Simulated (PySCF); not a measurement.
# C7H8O3 at 2 levels of theory: results, times and hardware

C7H8O3 (SMILES CC(=O)Oc1ccc(C)o1) has 18 atoms, and is taken here as neutral and with spin multiplicity 1. An NMR calculation at the PBE0/pcSseg-1 level (210 basis functions) finished in 1.9 min in PySCF, on 1 thread of an AMD EPYC. Every run below took under five minutes.

Neighbour distances: C–O 1.20 to 1.36 Å, C–C 1.36 to 1.50 Å, C–H 1.08 to 1.10 Å. NMR calculations, run with PySCF 2.14.0 (with in-house routines). Settings: pcSseg-1 (210 functions); density fitting. Hardware for each run: 1 thread of an AMD EPYC.
- PBE: 2.3 min; mean C shielding 79.9 ppm, mean H shielding 28.02 ppm, HOMO–LUMO gap 3.76 eV
- PBE0 (also field gradients and fields on a grid): 1.9 min; mean C shielding 82.5 ppm, mean H shielding 28.05 ppm, HOMO–LUMO gap 5.80 eV

No ratio is drawn from the two times, since the runs differ in settings.

Times are wall-clock times, each measured once on a shared host, where other jobs can slow it. Results belong to these settings; their convergence is not shown here.
